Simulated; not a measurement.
# C7H9N at 8 levels of theory: results, times and hardware

C7H9N has 17 atoms, and is taken here with a charge of +1 and with spin multiplicity 2. A run at the CCSD(T)/def2-TZVPP level (374 basis functions) needed 2.5 min, on one NVIDIA H100 GPU and 2 threads of an AMD EPYC 7R13 (Zen 3). Every run below took under five minutes.

Neighbour distances: C–N 1.33 Å, C–C 1.38 to 1.50 Å, C–H 1.08 to 1.09 Å. Single points, computed with an electronic-structure code. Settings: unrestricted. Hardware for each run: one NVIDIA H100 GPU and 2 threads of an AMD EPYC 7R13 (Zen 3).

| Method | Basis | Energy (hartree) | Correlation energy (hartree) | Wall time | Notes |
| --- | --- | --- | --- | --- | --- |
| PBE-D4 | def2-TZVPP (374 functions) | −326.30778 | – | 11 s |  |
| r²SCAN-D4 | def2-TZVPP (374 functions) | −326.53040 | – | 17 s |  |
| B3LYP-D4 | def2-TZVPP (374 functions) | −326.74852 | – | 10 s |  |
| PBE0-D4 | def2-TZVPP (374 functions) | −326.33520 | – | 12 s |  |
| ωB97M-V | def2-TZVPP (374 functions) | −326.57216 | – | 24 s |  |
| B2PLYP | def2-TZVPP (374 functions) | −326.42332 | – | 14 s | 8 frozen orbitals |
| MP2 | def2-QZVPP (726 functions) | −325.96910 | −1.34135 | 13 s | 8 frozen orbitals |
| CCSD(T) | def2-TZVPP (374 functions) | −325.99569 | −1.38202 | 2.5 min | 8 frozen orbitals |

No ratio to PBE-D4/def2-TZVPP is drawn for the higher levels, because of different settings or searches for a lower state.

The CCSD(T)/def2-TZVPP run was launched with `dft run in.yaml --threads 2 --pin off --events-out ev --progress --plain --max-ram 31744MiB --backend cuda --devices 0, --max-vram 18GiB`.

Each time is the wall time of a single run on a shared host, where other jobs can slow it. Other jobs may have used the GPU too. The times of the program are those of a development build of December 2026. Unless noted, its times include a search for a lower state from other starts. The results hold for the settings shown, and need not be converged.
